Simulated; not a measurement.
Li6H6: results and run times by method

Li6H6 has 12 atoms, and is taken here as neutral and with spin multiplicity 1. A run at the CCSD(T)/def2-TZVPD level (156 basis functions) needed 21 s, on 4 threads of an Arm Neoverse V1, building on an earlier run.

Neighbour distances: Li–Li 2.52 to 3.03 Å, Li–H 1.79 to 1.89 Å. Single points, computed with an electronic-structure code. Settings: no search from other starts. Hardware for each run: 4 threads of an Arm Neoverse V1.

Method        Basis                       Energy (hartree)  Correlation energy (hartree)  HOMO–LUMO gap (eV)  Wall time  Notes
LDA           def2-TZVP (120 functions)   −47.91364         –                             4.04                0.65 s     started from an earlier run
PBE-D4        def2-TZVP (120 functions)   −48.66313         –                             4.12                0.90 s     started from an earlier run
r²SCAN-D4     def2-TZVP (120 functions)   −48.78424         –                             4.89                2.5 s      started from an earlier run; also forces
HF            6-31G (66 functions)        −48.23719         –                             10.39               0.30 s
B3LYP-D4      def2-TZVP (120 functions)   −48.90729         –                             5.56                1.1 s      started from an earlier run
CAM-B3LYP-D4  def2-TZVP (120 functions)   −48.76633         –                             7.91                1.1 s      started from an earlier run
HSE06-D4      def2-TZVP (120 functions)   −48.69074         –                             5.13                1.2 s      started from an earlier run
B2PLYP        def2-TZVP (120 functions)   −48.76136         –                             –                   1.6 s      no frozen orbitals; started from an earlier run
MP2           def2-TZVP (120 functions)   −48.60030         −0.33070                      –                   0.50 s     no frozen orbitals; started from an earlier run
RPA@PBE       def2-TZVP (120 functions)   −48.98308         −0.73817                      –                   1.9 s      no frozen orbitals; started from an earlier run
CCSD(T)       def2-TZVPD (156 functions)  −48.69324         −0.41679                      –                   21 s       no frozen orbitals; started from an earlier run

No ratio to PBE-D4/def2-TZVP is drawn for the higher levels, because of different settings or a start from an earlier run.

The CCSD(T)/def2-TZVPD run was launched with:
    dft run in.yaml --threads 4 --pin off --events-out ev --progress --plain --max-ram 3916MiB

Times are wall-clock times, each measured once on a shared host, where other jobs can slow it. The times of the program are those of a development build of December 2026. The results hold for the settings shown, and need not be converged.
